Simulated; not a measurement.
How long does HSE06 take for Mg32SnSi15?

The system is a periodic cell of composition Mg32SnSi15. A run at the HSE06 level (96 atoms, 1×1×1 k mesh) took 34 s, on one NVIDIA GB200 GPU and 8 threads of an Arm Neoverse V2. Every run below took under a minute.

Cell: 96 atoms, space group Cmmm, edges of 12.703 Å, angles of 90°, 21.35 Å³ per atom. Single point with forces, populations and analysis of states, computed with an electronic-structure code. Settings: plane waves to 420 eV with PAW; a 1×1×1 k mesh; no spin polarisation. HSE06 took 34 s on one NVIDIA GB200 GPU and 8 threads of an Arm Neoverse V2. Result: gap 0.49 eV, largest force 0.033 eV/Å.

Starting cell: 96 atoms, edges of 12.700 Å, angles of 90°, 21.34 Å³ per atom. Relaxation of the atoms and part of the cell, run with an electronic-structure code. Further output: populations. Settings: plane waves to 420 eV with PAW; a 1×1×1 shifted k mesh; no spin polarisation; symmetry off. PBEsol took 4.9 s on one NVIDIA GB200 GPU and 8 threads of an Arm Neoverse V2. Result: relaxed volume 21.35 Å³/atom, gap 0.52 eV.

The HSE06 run was launched with:
    dft run in.yaml --threads 8 --pin off --max-ram 118750MiB --runs-dir r --events-out ev --progress --plain --backend cuda --devices 0, --max-vram 170GiB

Each time is the wall time of a single run on a shared host, where other jobs can slow it. Other jobs may have used the GPU too. The program was a development build of December 2026, and later builds may differ in speed. Gaps are read on the k mesh, which can miss the band edges. Results belong to these settings; their convergence is not shown here.
